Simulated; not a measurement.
# The cost of calculations on C3HSi

C3HSi (SMILES C1=C2[Si+]=C12) has 5 atoms, and is taken here with a charge of +1 and with spin multiplicity 1. A run at the CCSD(T)/def2-TZVPP level (149 basis functions) finished in 27 s, on 1 thread of an Arm Neoverse V1. Every run below took under a minute.

Neighbour distances: Si–C 1.92 Å, C–C 1.36 to 1.52 Å, C–H 1.10 Å. Single points, run with an electronic-structure code. Hardware for each run: 1 thread of an Arm Neoverse V1.

| Method | Basis | Energy (hartree) | Correlation energy (hartree) | HOMO–LUMO gap (eV) | Wall time | Notes |
| --- | --- | --- | --- | --- | --- | --- |
| PBE0 | def2-TZVPD (163 functions) | −403.71718 | – | 4.34 | 6.9 s | also forces |
| CCSD(T) | def2-TZVPP (149 functions) | −403.28047 | −0.55119 | – | 27 s | 8 frozen orbitals |

No ratio is drawn from the two times, since the runs differ in settings.

Another geometry was used too. Neighbour distances: Si–C 1.95 Å, C–C 1.36 to 1.58 Å, C–H 1.07 Å. Single point, computed with an electronic-structure code. Settings: def2-SVP (65 functions); no search from other starts. r²SCAN-D4 took 1.5 s on 1 thread of an Arm Neoverse V1. Result: energy −403.64670 hartree.

The CCSD(T)/def2-TZVPP run was launched with `dft run input.yaml --threads 1 --pin off --max-ram 2610MiB --events-out events.jsonl --progress --plain --runs-dir runs`.

Times are wall-clock times, each measured once on a host shared with other jobs, which makes it rough. The times of the program are those of a development build of December 2026. Unless noted, its times include a search for a lower state from other starts. The results hold for the settings shown, and need not be converged.
